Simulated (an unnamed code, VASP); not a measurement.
# Timings for SrHg2: PBE and r²SCAN

The system is a crystal of composition SrHg2. A run at the r²SCAN level (6 atoms, 5×5×5 k mesh) finished in 6.0 min in VASP, with 1 MPI rank on an AMD EPYC (Zen 5).

Starting cell: 6 atoms, space group I4_1/amd, edges of 9.780 Å, angles of 153.1°, 153.1° and 38.5°, 31.94 Å³ per atom. Relaxation of cell and atoms, computed with the unnamed code. Settings: plane waves to 420 eV with PAW; a 12×12×12 k mesh; no spin polarisation; PBE. Result: relaxed volume 31.82 Å³/atom, no gap.

Another cell: 6 atoms, space group I4_1/amd, edges of 5.480, 5.480 and 6.500 Å, angles of 65.1°, 65.1° and 90°, 26.12 Å³ per atom. Single point with forces and stress, run with VASP 6.6.1. Settings: plane waves to 520 eV with PAW (Hg, Sr_sv); a 5×5×5 k mesh; no spin polarisation. r²SCAN took 6.0 min with 1 MPI rank on an AMD EPYC (Zen 5). Result: no gap, pressure 23.7 GPa, largest force 2.832 eV/Å.

The forces show that the atoms are well away from equilibrium. The time of r²SCAN includes a first step with PBE, which took 65 s.

Each step of the r²SCAN run was launched with `mpirun -np 1 vasp_std > vasp.out`.

Each time is the wall time of a single run on a shared host, where other jobs can slow it. Results belong to these settings; their convergence is not shown here.
